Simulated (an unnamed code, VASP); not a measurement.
# Ba3BAs3: results and run times by method

The system is a crystal of composition Ba3BAs3. A relaxation of cell and atoms at the r²SCAN+rVV10 level (7 atoms, 4×4×4 k mesh) finished in 32 min in VASP, with 1 MPI rank on an Intel Xeon.

Starting cell: 7 atoms, space group Pm-3m, edges of 6.346 Å, angles of 90°, 36.51 Å³ per atom. Relaxation of cell and atoms, run with VASP 6.6.1. Settings: plane waves to 550 eV with PAW (As, B, Ba_sv); a 4×4×4 k mesh; no spin polarisation. r²SCAN+rVV10 took 32 min with 1 MPI rank on an Intel Xeon. Result: relaxed volume 39.13 Å³/atom, no gap.

The time of r²SCAN+rVV10 includes a first relaxation with PBE, which took 5.1 min.

Starting cell: 7 atoms, space group Pm-3m, edges of 5.899 Å, angles of 90°, 29.32 Å³ per atom. Relaxation of cell and atoms, computed with the unnamed code. Settings: plane waves to 420 eV with PAW; a 4×4×4 k mesh; no spin polarisation; PBEsol. Result: relaxed volume 36.51 Å³/atom, no gap.

Each step of the r²SCAN+rVV10 run was launched with `mpirun -np 1 vasp_std > vasp.out`.

Times are wall-clock times, each measured once on a shared host, where other jobs can slow it. Results belong to these settings; their convergence is not shown here.
